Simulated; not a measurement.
# GeSiH3ClF at 2 levels of theory: results, times and hardware

GeSiH3ClF (SMILES [F][Ge]([SiH3])[Cl]) has 7 atoms, and is taken here as neutral and with spin multiplicity 2. A geometry optimisation at the PBE0-D4/def2-SVP level (97 basis functions) finished in 2.8 min, on 1 thread of an AMD EPYC (Zen 3).

Neighbour distances at the start: Ge–Cl 2.20 Å, Ge–Si 2.47 Å, Ge–F 1.77 Å, Si–H 1.50 Å. Geometry optimisations, computed with an electronic-structure code. Settings: def2-SVP (97 functions); unrestricted. Each one ran with 1 thread of an AMD EPYC (Zen 3).

| Method | Energy (hartree) | Dipole (D) | Wall time |
| --- | --- | --- | --- |
| PBE-D4 | −2927.06711 | 2.54 | 97 s |
| PBE0-D4 | −2927.18515 | 2.75 | 2.8 min |

No cost ratio is given, because of possibly different numbers of steps.

The PBE0-D4 run was launched with `dft run input.yaml --threads 1 --pin off --max-ram 2560MiB --backend cpu --events-out ev --progress --plain --runs-dir out`.

Times are wall-clock times, each measured once on a host shared with other jobs, which makes it rough. The times of the program are those of a development build of December 2026. Unless noted, its times include a search for a lower state from other starts. The results hold for the settings shown, and need not be converged.
